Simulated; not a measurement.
# C3H7NOSi2: results and run times by method

C3H7NOSi2 (SMILES [SiH3]c1coc([SiH3])n1) has 14 atoms, and is taken here as neutral and with spin multiplicity 1. A run at the CCSD(T)/def2-SVP level (141 basis functions) needed 40 s, on 2 threads of an Arm Neoverse V1.

Neighbour distances include: Si–C 1.88 to 1.89 Å, C–O 1.36 to 1.38 Å, C–N 1.31 to 1.40 Å, C–C 1.38 Å. Single points, run with an electronic-structure code. Hardware for each run: 2 threads of an Arm Neoverse V1.
- MP2 (def2-TZVPP, 337 functions; 15 frozen orbitals): 18 s; energy −826.09067 hartree, correlation energy −1.15013 hartree
- CCSD(T) (def2-SVP, 141 functions; 15 frozen orbitals): 40 s; energy −825.47949 hartree, correlation energy −1.02736 hartree

No cost ratio is given, since the runs differ in settings.

Another geometry was used too. Neighbour distances include: Si–C 1.87 to 1.88 Å, C–O 1.35 Å, C–N 1.30 to 1.37 Å, C–C 1.36 Å. Single point, run with an electronic-structure code. Settings: def2-SVP (141 functions); no search from other starts. r²SCAN-D4 took 3.6 s on 2 threads of an Arm Neoverse V1. Result: energy −826.90559 hartree, HOMO–LUMO gap 5.08 eV.

The CCSD(T)/def2-SVP run was launched with `dft run input.yaml --threads 2 --pin off --max-ram 5220MiB --events-out events.jsonl --progress --plain --runs-dir runs`.

Each time is the wall time of a single run on a host shared with other jobs, which makes it rough. The times of the program are those of a development build of December 2026. Unless noted, its times include a search for a lower state from other starts. Results belong to these settings; their convergence is not shown here.
